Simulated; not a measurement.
# CH3BOSe: results and run times by method

CH3BOSe (SMILES [SeH]C1BO1) has 7 atoms, and is taken here as neutral and with spin multiplicity 1. A run at the CCSD(T)/def2-TZVPP level (183 basis functions) needed 95 s, on 2 threads of an Arm Neoverse V1. Every run below took under five minutes.

Neighbour distances include: C–Se 1.91 Å, C–O 1.51 Å, B–O 1.33 Å, B–C 1.51 Å. Single points, run with an electronic-structure code. Hardware for each run: 2 threads of an Arm Neoverse V1.

| Method | Basis | Energy (hartree) | Correlation energy (hartree) | HOMO–LUMO gap (eV) | Dipole (D) | Wall time | Notes |
| --- | --- | --- | --- | --- | --- | --- | --- |
| BLYP-D4 | def2-TZVPP (183 functions) | −2541.58072 | – | 3.98 | – | 2.7 s |  |
| revPBE-D4 | def2-TZVPP (183 functions) | −2541.34980 | – | 4.05 | – | 2.5 s |  |
| B97M-V | def2-TZVPP (183 functions) | −2541.12301 | – | 4.61 | – | 13 s |  |
| r²SCAN-D4 | def2-TZVPP (183 functions) | −2541.48410 | – | 4.59 | 1.49 | 6.5 s | also forces |
| BHLYP-D4 | def2-TZVPP (183 functions) | −2541.48562 | – | 8.09 | – | 3.5 s |  |
| HSE06-D4 | def2-TZVPP (183 functions) | −2541.12267 | – | 5.34 | – | 3.9 s |  |
| PBE0-D4 | def2-TZVPP (183 functions) | −2541.12718 | – | 6.12 | – | 3.4 s |  |
| PBE-QIDH | def2-TZVPP (183 functions) | −2540.78227 | – | – | – | 6.5 s | 12 frozen orbitals |
| MP2 | def2-QZVPP (350 functions) | −2540.19347 | −1.10747 | – | – | 22 s | 12 frozen orbitals |
| RPA@PBE | def2-TZVPP (183 functions) | −2540.18502 | −1.20513 | – | – | 5.5 s | 12 frozen orbitals |
| CCSD(T) | def2-TZVPP (183 functions) | −2539.85298 | −0.82099 | – | – | 95 s | 12 frozen orbitals |

At the same numerical settings on the same kind of machine, PBE-QIDH/def2-TZVPP took about 2.4 times as long as BLYP-D4/def2-TZVPP, RPA@PBE/def2-TZVPP about 2.0 times and CCSD(T)/def2-TZVPP about 35 times. No ratio to BLYP-D4/def2-TZVPP is drawn for r²SCAN-D4/def2-TZVPP or MP2/def2-QZVPP, since the runs differ in settings.

The CCSD(T)/def2-TZVPP run was launched with `dft run in.yaml --threads 2 --pin off --events-out ev --progress --plain --max-ram 4352MiB`.

Each time is the wall time of a single run on a host shared with other jobs, which makes it rough. The times of the program are those of a development build of December 2026. Unless noted, its times include a search for a lower state from other starts. The results hold for the settings shown, and need not be converged.
